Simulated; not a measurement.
# Timings for GaPHS: PBE, CCSDT(Q) and more

GaPHS has 4 atoms, and is taken here as neutral and with spin multiplicity 2. A run at the CCSDT(Q)/cc-pVDZ level (68 basis functions) took 3.8 min, on 1 thread of an Arm Neoverse V1.

Neighbour distances: Ga–S 2.02 Å, Ga–P 2.27 Å, P–H 1.43 Å. The geometry need not be a minimum. Single points, run with an electronic-structure code. Settings: cc-pVDZ (68 functions); unrestricted. Each run used 1 thread of an Arm Neoverse V1.

| Method | Energy (hartree) | Correlation energy (hartree) | Dipole (D) | Wall time | Notes |
| --- | --- | --- | --- | --- | --- |
| PBE | −2664.36231 | – | – | 4.6 s |  |
| r²SCAN | −2664.91625 | – | 3.27 | 14 s | also forces |
| HF | −2662.09303 | – | – | 4.2 s |  |
| B3LYP | −2665.06253 | – | – | 6.0 s |  |
| r²SCAN0 | −2664.87988 | – | – | 12 s |  |
| ωB97M-V | −2664.82943 | – | 4.12 | 28 s | also forces |
| PBE-QIDH | −2663.85772 | – | – | 6.5 s | 24 frozen orbitals |
| MP2 | −2679.09688 | −0.27727 | – | 16 s | 24 frozen orbitals; scalar-relativistic; also forces |
| RPA@PBE | −2662.54508 | −0.50396 | – | 12 s | 24 frozen orbitals |
| CCSD(T) | −2662.44065 | −0.34761 | – | 32 s | 19 frozen orbitals |
| CCSDT(Q) | −2662.42121 | −0.32817 | – | 3.8 min | 24 frozen orbitals |

No ratio to PBE is drawn for the higher levels, because of different settings or searches for a lower state.

Another geometry was used too. Neighbour distances: Ga–S 2.02 Å, P–H 1.43 Å. No bond of normal length joins PH and GaS, which come within 3.09 Å. The geometry need not be a minimum. Single points, computed with an electronic-structure code. Settings: cc-pVDZ (68 functions). Hardware for each run: 1 thread of an Arm Neoverse V1.

| Method | Energy (hartree) | Wall time | Notes |
| --- | --- | --- | --- |
| PBE | −2664.31640 | 6.0 s | unrestricted |
| MRCISD+Q(3,3) | −2662.37221 | 7.5 s | frozen core; restricted open-shell |

No ratio is drawn from the two times, since the runs differ in settings.

The CCSDT(Q) run was launched with `dft run in.yaml --threads 1 --pin off --events-out ev --progress --plain --max-ram 2393MiB`.

Each time is the wall time of a single run on a shared host, where other jobs can slow it. The program was a development build of December 2026, and later builds may differ in speed. Unless noted, its times include a search for a lower state from other starts. The results hold for the settings shown, and need not be converged.
